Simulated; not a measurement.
# How long does HSE06 take for W24PSe47?

The system is a supercell of composition W24PSe47. A run at the HSE06 level (72 atoms, 1×1×1 shifted k mesh) needed 2.7 min, on one NVIDIA H100 GPU and 4 threads of an AMD EPYC 7R13 (Zen 3), building on an earlier run. Every run below took under five minutes.

Cell: 72 atoms, edges of 11.258, 11.258 and 12.826 Å, angles of 90°, 90° and 120°, 19.55 Å³ per atom. Single points with forces, run with an electronic-structure code. Settings: spin-polarised; total moment held. Each run used one NVIDIA H100 GPU and 4 threads of an AMD EPYC 7R13 (Zen 3).
- PBE (plane waves to 420 eV with PAW (an earlier set); 2×2×2 shifted mesh; started from an earlier run; also populations, field gradients and analysis of states): 46 s; no gap, largest force 0.140 eV/Å, net moment 1.00 μB
- r²SCAN (plane waves to 500 eV with PAW (an earlier set); 2×2×2 shifted mesh): 44 s; no gap, largest force 0.369 eV/Å, net moment 1.00 μB
- HSE06 (plane waves to 420 eV with PAW (an earlier set); 1×1×1 shifted mesh; started from an earlier run; also populations, field gradients and analysis of states): 2.7 min; largest force 0.688 eV/Å

No ratio to PBE is drawn for r²SCAN or HSE06, since the runs differ in settings. At one k point in this cell, the results of HSE06 may be off.

Each time is the wall time of a single run on a shared host, where other jobs can slow it. Other jobs may have used the GPU too. The program was a development build of December 2026, and later builds may differ in speed. With spin, its times can include a search for a lower state. Results belong to these settings; their convergence is not shown here.
